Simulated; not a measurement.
The cost of calculations on Mg3Y

The system is a crystal of composition Mg3Y. A relaxation of cell and atoms at the r²SCAN level (8 atoms, 6×6×8 k mesh) took 2.1 min, on 1 thread of an Arm Neoverse V2. Every run below took under five minutes.

Starting cell: 8 atoms, space group P6_3/mmc, edges of 6.685, 6.685 and 5.167 Å, angles of 90°, 90° and 120°, 25.00 Å³ per atom. Relaxations of cell and atoms, computed with an electronic-structure code. Settings: a 6×6×8 k mesh; no spin polarisation.

Method  Basis        Relaxed volume (Å³/atom)  Gap (eV)  Wall time  Hardware                                       Notes
PBE     PAW, 420 eV  25.13                     none      25 s       1 thread, Intel Xeon 6975P-C (Granite Rapids)  also fields on a grid
r²SCAN  PAW, 500 eV  25.06                     none      2.1 min    1 thread, Arm Neoverse V2

No ratio is drawn from the two times, since the runs differ in hardware and settings.

The r²SCAN run was launched with:
    dft run input.yaml --threads 1 --pin off --max-ram 3072MiB --backend cpu --events-out ev --progress --plain --runs-dir out

Each time is the wall time of a single run on a host shared with other jobs, which makes it rough. The program was a development build of December 2026, and later builds may differ in speed. Results belong to these settings; their convergence is not shown here.
